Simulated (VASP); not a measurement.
# DyF3 at 3 levels of theory: results, times and hardware

The system is a crystal of composition DyF3. A run at the r²SCAN+U level (4 atoms, 6×6×6 k mesh) took 4.3 min in VASP, with 1 MPI rank on an Intel Xeon Platinum 8488C (Sapphire Rapids). Every run below took under five minutes.

Cell: 4 atoms, space group Fm-3m, edges of 3.726 Å, angles of 60°, 9.14 Å³ per atom. Single points with populations, run with VASP 6.6.1. Settings: spin-polarised.

| Method | Basis | k mesh | Gap (eV) | Pressure (GPa) | Net moment (μB) | Wall time | Hardware | Notes |
| --- | --- | --- | --- | --- | --- | --- | --- | --- |
| LDA+U | PAW (Dy, F), 600 eV | 6×6×6 | none | 21.6 | 5.00 | 63 s | 1 MPI rank, Intel Xeon Platinum 8375C (Ice Lake) | U = 2 eV on Dy; also fields on a grid |
| PBE | PAW (Dy, F), 600 eV | 9×9×9 | none | 40.0 | 5.00 | 2.2 min | 1 MPI rank, AMD EPYC 7R13 (Zen 3) |  |
| r²SCAN+U | PAW (Dy, F), 520 eV | 6×6×6 | none | 33.9 | 5.00 | 4.3 min | 1 MPI rank, Intel Xeon Platinum 8488C (Sapphire Rapids) | U = 5 eV on Dy |

No ratio to PBE is drawn for r²SCAN+U, since the runs differ in hardware and settings. A busy host probably lengthened the run of PBE.

The r²SCAN+U run was launched with `mpirun -np 1 vasp_std > vasp.out`.

Each time is the wall time of a single run on a host shared with other jobs, which makes it rough. Some runs may not have reached the lowest state. The results hold for the settings shown, and need not be converged.
